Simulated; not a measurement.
The cost of calculations on YAl31O47

The system is a supercell of composition YAl31O47 with a charge of +2 per cell. A run at the HSE06 level (79 atoms, 1×1×1 k mesh) needed 7.9 s, on one NVIDIA H100 GPU and 4 threads of an AMD EPYC 7R13 (Zen 3). Every run below took under ten seconds.

Cell: 79 atoms, edges of 10.361 Å, angles of 55.3°, 8.87 Å³ per atom. Single points with forces, computed with an electronic-structure code. Settings: no spin polarisation. Hardware for each run: one NVIDIA H100 GPU and 4 threads of an AMD EPYC 7R13 (Zen 3).

Method  Basis                         k mesh         Gap (eV)  Largest force (eV/Å)  Wall time
PBE     PAW (an earlier set), 420 eV  1×1×1 shifted  3.67      0.032                 3.4 s
r²SCAN  PAW (an earlier set), 500 eV  1×1×1          4.05      0.211                 4.2 s
HSE06   PAW (an earlier set), 420 eV  1×1×1          5.16      0.362                 7.9 s

No ratio to PBE is drawn for r²SCAN or HSE06, since the runs differ in settings.

Times are wall-clock times, each measured once on a shared host, where other jobs can slow it. Other jobs may have used the GPU too. The program was a development build of December 2026, and later builds may differ in speed. Gaps lie between the cell's highest filled and lowest empty level on the k mesh. The 1×1×1 mesh is coarse, and a denser one would cost more. The results hold for the settings shown, and need not be converged.
